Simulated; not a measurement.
# Timings for IrGe8: PBE, PBE0 and more

IrGe8 has 9 atoms, and is taken here with a charge of −1 and with spin multiplicity 1. A run at the PBE0-D4/def2-SVPD level (339 basis functions) took 58 s, on 6 threads of an Intel Xeon at 2.5 GHz, building on an earlier run.

Neighbour distances: Ir–Ge 2.35 to 3.12 Å, Ge–Ge 2.53 to 2.96 Å. Single points, computed with an electronic-structure code. Settings: no search from other starts; core potential; started from an earlier run. Hardware for each run: 6 threads of an Intel Xeon at 2.5 GHz.
- PBE-D4 (def2-SVPD, 339 functions): 17 s; energy −16716.30678 hartree, HOMO–LUMO gap 1.11 eV
- r²SCAN-D4 (def2-SVP, 288 functions): 26 s; energy −16718.69803 hartree, HOMO–LUMO gap 1.24 eV
- PBE0-D4 (def2-SVPD, 339 functions): 58 s; energy −16716.61231 hartree, HOMO–LUMO gap 2.28 eV

No ratio to PBE-D4/def2-SVPD is drawn for r²SCAN-D4/def2-SVP or PBE0-D4/def2-SVPD, because of different settings or a start from an earlier run.

The PBE0-D4/def2-SVPD run was launched with `dft run in.yaml --threads 6 --pin off --events-out ev --progress --plain --max-ram 7833MiB`.

Times are wall-clock times, each measured once on a host shared with other jobs, which makes it rough. The program was a development build of December 2026, and later builds may differ in speed. The results hold for the settings shown, and need not be converged.
